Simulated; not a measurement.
# Timings for CHFSi: PBE, B3LYP and more

CHFSi has 4 atoms, and is taken here as neutral and with spin multiplicity 1. A run at the B3LYP-D4/def2-TZVPP level (118 basis functions) took 2.0 s, on 2 threads of an Arm Neoverse V1.

Neighbour distances: Si–F 1.71 Å, C–F 1.62 Å, C–H 1.12 Å. Single points, computed with an electronic-structure code. Settings: def2-TZVPP (118 functions). Each run used 2 threads of an Arm Neoverse V1.

| Method | Energy (hartree) | HOMO–LUMO gap (eV) | Wall time |
| --- | --- | --- | --- |
| PBE-D4 | −427.53460 | – | 3.1 s |
| r²SCAN-D4 | −427.71529 | – | 4.7 s |
| B3LYP-D4 | −427.84048 | – | 2.0 s |
| PBE0-D4 | −427.53428 | 1.44 | 1.8 s |
| ωB97M-V | −427.73614 | – | 10 s |

At the same numerical settings on the same kind of machine, r²SCAN-D4 took about 1.5 times as long as PBE-D4, and ωB97M-V about 3.2 times.

The B3LYP-D4 run was launched with `dft run in.yaml --threads 2 --pin off --events-out ev --progress --plain --max-ram 4352MiB`.

Times are wall-clock times, each measured once on a host shared with other jobs, which makes it rough. The program was a development build of December 2026, and later builds may differ in speed. Unless noted, its times include a search for a lower state from other starts. The results hold for the settings shown, and need not be converged.
